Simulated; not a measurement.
# What PBE and PBE0 cost for Al2H4I2

Al2H4I2 has 8 atoms, and is taken here with a charge of −1 and with spin multiplicity 2. A run at the PBE0-D4/def2-TZVPD level (240 basis functions) needed 58 s, on 4 threads of an Arm Neoverse V2, building on an earlier run.

Neighbour distances: Al–I 2.70 Å, Al–H 1.59 Å. Single points, run with an electronic-structure code. Settings: def2-TZVPD (240 functions); unrestricted; no search from other starts; core potential; started from an earlier run. Each run used 4 threads of an Arm Neoverse V2.

| Method | Energy (hartree) | Wall time |
| --- | --- | --- |
| PBE-D4 | −1082.51986 | 32 s |
| r²SCAN-D4 | −1082.99630 | 40 s |
| PBE0-D4 | −1082.62028 | 58 s |

No ratio to PBE-D4 is drawn for r²SCAN-D4 or PBE0-D4, because of a start from an earlier run. The highest filled level lies above zero in at least one run, where the extra charge is then held only by the finite basis.

The PBE0-D4 run was launched with `dft run in.yaml --threads 4 --pin off --events-out ev --progress --plain --max-ram 3916MiB`.

Each time is the wall time of a single run on a host shared with other jobs, which makes it rough. The times of the program are those of a development build of December 2026. Results belong to these settings; their convergence is not shown here.
